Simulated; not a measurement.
# C6H6N2O: results and run times by method

C6H6N2O (SMILES Cc1nccc(C=O)n1) has 15 atoms, and is taken here as neutral and with spin multiplicity 1. A run at the CCSD(T)/def2-SVP level (156 basis functions) needed 44 s, on 2 threads of an AMD EPYC 9R45 (Zen 5).

Neighbour distances: C–O 1.21 Å, C–N 1.33 to 1.35 Å, C–C 1.40 to 1.50 Å, C–H 1.09 to 1.12 Å. Single points, computed with an electronic-structure code. Each one ran with 2 threads of an AMD EPYC 9R45 (Zen 5).

| Method | Basis | Energy (hartree) | Correlation energy (hartree) | Wall time | Notes |
| --- | --- | --- | --- | --- | --- |
| MP2 | def2-TZVPP (363 functions) | −416.17489 | −1.56173 | 12 s | 9 frozen orbitals |
| CCSD(T) | def2-SVP (156 functions) | −415.51648 | −1.37285 | 44 s | 9 frozen orbitals |

No cost ratio is given, since the runs differ in settings.

Another geometry was used too. Neighbour distances: C–O 1.20 Å, C–N 1.32 to 1.33 Å, C–C 1.39 to 1.49 Å, C–H 1.08 to 1.10 Å. Single point, run with an electronic-structure code. Settings: def2-SVP (156 functions); no search from other starts. r²SCAN-D4 took 1.5 s on 2 threads of an AMD EPYC 9R45 (Zen 5). Result: energy −416.42840 hartree, HOMO–LUMO gap 2.84 eV.

The CCSD(T)/def2-SVP run was launched with `dft run input.yaml --threads 2 --pin off --max-ram 5220MiB --events-out events.jsonl --progress --plain --runs-dir runs`.

Times are wall-clock times, each measured once on a host shared with other jobs, which makes it rough. The times of the program are those of a development build of December 2026. Unless noted, its times include a search for a lower state from other starts. The results hold for the settings shown, and need not be converged.
